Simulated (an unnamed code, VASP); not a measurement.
# How long does r²SCAN take for PbI?

The system is a crystal of composition PbI. A run at the r²SCAN level (2 atoms, 10×10×10 k mesh) took 2.1 min in VASP, with 1 MPI rank on an Intel Xeon 6975P-C (Granite Rapids).

Starting cell: 2 atoms, space group Fm-3m, edges of 4.511 Å, angles of 60°, 32.45 Å³ per atom. Relaxation of cell and atoms, computed with the unnamed code. Settings: plane waves to 420 eV with PAW; a 12×12×12 k mesh; no spin polarisation; PBEsol. Result: relaxed volume 37.68 Å³/atom, no gap.

Another cell: 2 atoms, space group Fm-3m, edges of 4.839 Å, angles of 60°, 40.05 Å³ per atom. Single point with fields on a grid, computed with VASP 6.6.1. Settings: plane waves to 550 eV with PAW (I, Pb_d); a 10×10×10 k mesh; no spin polarisation. r²SCAN took 2.1 min with 1 MPI rank on an Intel Xeon 6975P-C (Granite Rapids). Result: no gap, pressure 0.0 GPa.

The time of r²SCAN includes a first step with PBE, which took 25 s.

Each step of the r²SCAN run was launched with `mpirun -np 1 vasp_std > vasp.out`.

Each time is the wall time of a single run on a host shared with other jobs, which makes it rough. Results belong to these settings; their convergence is not shown here.
